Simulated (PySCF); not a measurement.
# Timings for C11H10AlClS: PBE and PBE0

C11H10AlClS (SMILES [CH3][Al]([Cl])[S]c1cccc2ccccc12) has 24 atoms, and is taken here as neutral and with spin multiplicity 1. An NMR calculation at the PBE0/pcSseg-1 level (309 basis functions) needed 2.3 min in PySCF, on 1 thread of an Arm Neoverse V2. Every run below took under five minutes.

Neighbour distances include: Al–Cl 2.12 Å, Al–S 2.17 Å, C–S 1.77 Å, Al–C 1.97 Å. NMR calculations with field gradients, computed with PySCF 2.14.0 (with in-house routines). Settings: density fitting. Hardware for each run: 1 thread of an Arm Neoverse V2.

| Method | Basis | Mean C shielding (ppm) | Mean H shielding (ppm) | HOMO–LUMO gap (eV) | Wall time | Notes |
| --- | --- | --- | --- | --- | --- | --- |
| PBE | def2-SVP (258 functions) | 77.7 | 26.15 | 3.03 | 89 s |  |
| PBE0 | pcSseg-1 (309 functions) | 63.9 | 25.95 | 4.70 | 2.3 min | also fields on a grid |

No ratio is drawn from the two times, since the runs differ in settings.

Times are wall-clock times, each measured once on a shared host, where other jobs can slow it. Results belong to these settings; their convergence is not shown here.
